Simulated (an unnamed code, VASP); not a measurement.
# TaF5: results and run times by method

The system is a periodic cell of composition TaF5. A relaxation of cell and atoms at the r²SCAN level (24 atoms, 4×4×6 k mesh) finished in 7.2 min in the unnamed code, on 8 threads of an Intel Xeon Platinum 8259CL (Cascade Lake).

Starting cell: 24 atoms, space group C2/m, edges of 8.576, 8.576 and 4.926 Å, angles of 94.7°, 94.7° and 113°, 13.74 Å³ per atom. Relaxations of cell and atoms, run with the unnamed code. Further output: fields on a grid. Settings: a 4×4×6 k mesh; no spin polarisation.
- PBE (plane waves to 420 eV with PAW (an earlier set)): 11 min on 8 threads of an Intel Xeon 6975P-C (Granite Rapids); relaxed volume 19.73 Å³/atom, gap 5.76 eV
- PBEsol (plane waves to 420 eV with PAW (an earlier set)): 9.8 min on 8 threads of an Intel Xeon 6975P-C (Granite Rapids); relaxed volume 17.98 Å³/atom, gap 5.79 eV
- r²SCAN (plane waves to 500 eV with PAW (an earlier set)): 7.2 min on 8 threads of an Intel Xeon Platinum 8259CL (Cascade Lake); relaxed volume 14.28 Å³/atom, gap 6.36 eV

No ratio to PBE is drawn for r²SCAN, since the runs differ in hardware and settings.

The cell is the same as at the start above. Single points with forces and stress, computed with VASP 6.6.1. Settings: no spin polarisation.
- PBEsol (plane waves to 600 eV with PAW (F, Ta_pv); 4×4×4 mesh): gap 5.59 eV, pressure 0.5 GPa, largest force 0.185 eV/Å
- r²SCAN (plane waves to 580 eV with PAW (F, Ta_pv); 3×3×5 mesh; also field gradients): gap 6.22 eV, pressure 0.0 GPa, largest force 0.027 eV/Å

The r²SCAN (unnamed code) run was launched with `dft run input.yaml --threads 8 --pin off --max-ram 22528MiB --backend cpu --events-out ev --progress --plain --runs-dir out`.

Each time is the wall time of a single run on a shared host, where other jobs can slow it. The unnamed code was a development build of December 2026, and later builds may differ in speed. Gaps are read on the k mesh, which can miss the band edges. Results belong to these settings; their convergence is not shown here.
